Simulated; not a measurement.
# Ga2BHF: results and run times by method

Ga2BHF has 5 atoms, and is taken here with a charge of +1 and with spin multiplicity 3, which need not be its ground state. A run at the r²SCAN-D4/def2-SVP level (97 basis functions) finished in 2.0 s, on 2 threads of an Intel Xeon 6975P-C (Granite Rapids). Every run below took under a minute.

Neighbour distances: Ga–F 1.75 Å, Ga–B 2.03 to 2.52 Å, B–H 1.16 Å. Single points, computed with an electronic-structure code. Settings: unrestricted. Each run used 2 threads of an Intel Xeon 6975P-C (Granite Rapids).

| Method | Basis | Energy (hartree) | Wall time | Notes |
| --- | --- | --- | --- | --- |
| r²SCAN-D4 | def2-SVP (97 functions) | −3974.03143 | 2.0 s | no search from other starts |
| HF | STO-3G (47 functions) | −3924.64976 | 19 s |  |

No ratio is drawn from the two times, since the runs differ in settings. ⟨S²⟩ of the unrestricted determinant reaches 3.33, against 2.00 for a pure spin state.

The r²SCAN-D4/def2-SVP run was launched with `dft run input.yaml --threads 2 --pin off --max-ram 4350MiB --events-out events.jsonl --progress --plain --runs-dir runs`.

Times are wall-clock times, each measured once on a host shared with other jobs, which makes it rough. The times of the program are those of a development build of December 2026. Unless noted, its times include a search for a lower state from other starts. The results hold for the settings shown, and need not be converged.
